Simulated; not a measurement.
# What LDA and CCSD(T) cost for C2H4F3GaO

C2H4F3GaO (SMILES FC(F)(F)C[O][GaH2]) has 11 atoms, and is taken here as neutral and with spin multiplicity 1. A run at the CCSD(T)/def2-TZVPP level (290 basis functions) needed 11 s, on one NVIDIA H100 GPU and 2 threads of an AMD EPYC 7R13 (Zen 3).

Neighbour distances include: Ga–O 1.80 Å, C–F 1.33 to 1.35 Å, C–O 1.38 Å, C–C 1.52 Å. Single points, run with an electronic-structure code. Settings: def2-TZVPP (290 functions).

| Method | Energy (hartree) | Correlation energy (hartree) | HOMO–LUMO gap (eV) | Dipole (D) | Wall time | Hardware | Notes |
| --- | --- | --- | --- | --- | --- | --- | --- |
| LDA | −2372.27371 | – | 4.66 | – | 1.6 s | 4 threads, Arm Neoverse V2 |  |
| BLYP-D4 | −2378.46056 | – | 4.72 | – | 2.7 s | 4 threads, Arm Neoverse V2 |  |
| B97M-V | −2377.94931 | – | 5.24 | – | 14 s | 4 threads, Arm Neoverse V2 |  |
| r²SCAN-D4 | −2378.23504 | – | 5.36 | 2.14 | 7.5 s | 4 threads, Arm Neoverse V2 | also forces |
| BHLYP-D4 | −2378.23418 | – | 9.25 | – | 4.7 s | 4 threads, Arm Neoverse V2 |  |
| HSE06-D4 | −2377.72054 | – | 6.30 | – | 4.8 s | 4 threads, Arm Neoverse V2 |  |
| PBE0-D4 | −2377.74103 | – | 7.07 | – | 4.5 s | 4 threads, Arm Neoverse V2 |  |
| B2PLYP | −2377.80414 | – | – | – | 8.0 s | 4 threads, Arm Neoverse V2 | 15 frozen orbitals |
| MP2 | −2376.24616 | −1.53232 | – | – | 5.5 s | 4 threads, Arm Neoverse V2 | 15 frozen orbitals |
| RPA@PBE | −2376.94878 | −2.34544 | – | – | 8.5 s | 4 threads, Arm Neoverse V2 | 15 frozen orbitals |
| CCSD(T) | −2376.31644 | −1.60260 | – | – | 11 s | 1 × NVIDIA H100 + 2 threads, AMD EPYC 7R13 (Zen 3) | 15 frozen orbitals |

At the same numerical settings on the same kind of machine, B2PLYP took about 4.9 times as long as LDA, MP2 about 3.3 times and RPA@PBE about 5.2 times. No ratio to LDA is drawn for r²SCAN-D4 or CCSD(T), since the runs differ in hardware or settings. MP2 gives 96 % of the correlation energy of CCSD(T).

The CCSD(T) run was launched with `dft run in.yaml --threads 2 --pin off --events-out ev --progress --plain --max-ram 31744MiB --backend cuda --devices 0, --max-vram 18GiB`.

Each time is the wall time of a single run on a host shared with other jobs, which makes it rough. Other jobs may have used the GPU too. The program was a development build of December 2026, and later builds may differ in speed. Unless noted, its times include a search for a lower state from other starts. Results belong to these settings; their convergence is not shown here.
